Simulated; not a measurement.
# How long does CCSD(T) take for C2H2OS?

C2H2OS has 6 atoms, and is taken here as neutral and with spin multiplicity 1. A run at the CCSD(T)/def2-TZVPP level (163 basis functions) needed 19 s, on 2 threads of an AMD EPYC 7R13 (Zen 3). Every run below took under a minute.

Neighbour distances include: S–O 1.47 Å, C–S 1.73 Å, C–C 1.20 Å, S–H 1.38 Å. Single points, computed with an electronic-structure code. Settings: def2-TZVPP (163 functions). Each one ran with 2 threads of an AMD EPYC 7R13 (Zen 3).
- PBE-D4: 1.1 s; energy −550.43780 hartree
- r²SCAN-D4: 1.9 s; energy −550.66669 hartree
- B3LYP-D4: 1.4 s; energy −550.80017 hartree
- PBE0-D4: 1.5 s; energy −550.46205 hartree, HOMO–LUMO gap 6.26 eV
- ωB97M-V: 4.0 s; energy −550.70164 hartree
- CCSD(T) (8 frozen orbitals): 19 s; energy −550.00047 hartree, correlation energy −0.77283 hartree

At the same numerical settings on the same kind of machine, r²SCAN-D4 took about 1.8 times as long as PBE-D4, ωB97M-V about 3.8 times and CCSD(T) about 18 times.

The CCSD(T) run was launched with `dft run in.yaml --threads 2 --pin off --events-out ev --progress --plain --max-ram 4352MiB`.

Times are wall-clock times, each measured once on a host shared with other jobs, which makes it rough. The times of the program are those of a development build of December 2026. Unless noted, its times include a search for a lower state from other starts. The results hold for the settings shown, and need not be converged.
